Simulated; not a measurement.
# C2H6AlFS: results and run times by method

C2H6AlFS (SMILES C[S][Al]([CH3])[F]) has 11 atoms, and is taken here as neutral and with spin multiplicity 3, which need not be its ground state. A run at the PBE-QIDH/def2-TZVPP level (261 basis functions) finished in 17 s, on 4 threads of an AMD EPYC 9R45 (Zen 5). Every run below took under a minute.

Neighbour distances include: Al–S 2.17 Å, C–S 1.82 Å, Al–F 1.65 Å, Al–C 1.94 Å. Single points, computed with an electronic-structure code. Settings: def2-TZVPP (261 functions); unrestricted. Hardware for each run: 4 threads of an AMD EPYC 9R45 (Zen 5).
- ωB97X: 29 s; energy −820.26053 hartree
- PBE-QIDH (13 frozen orbitals): 17 s; energy −819.67176 hartree

No ratio is drawn from the two times, because of searches for a lower state.

The PBE-QIDH run was launched with `dft run in.yaml --threads 4 --pin off --events-out ev --progress --plain --max-ram 10444MiB`.

Each time is the wall time of a single run on a host shared with other jobs, which makes it rough. The program was a development build of December 2026, and later builds may differ in speed. Unless noted, its times include a search for a lower state from other starts. Results belong to these settings; their convergence is not shown here.
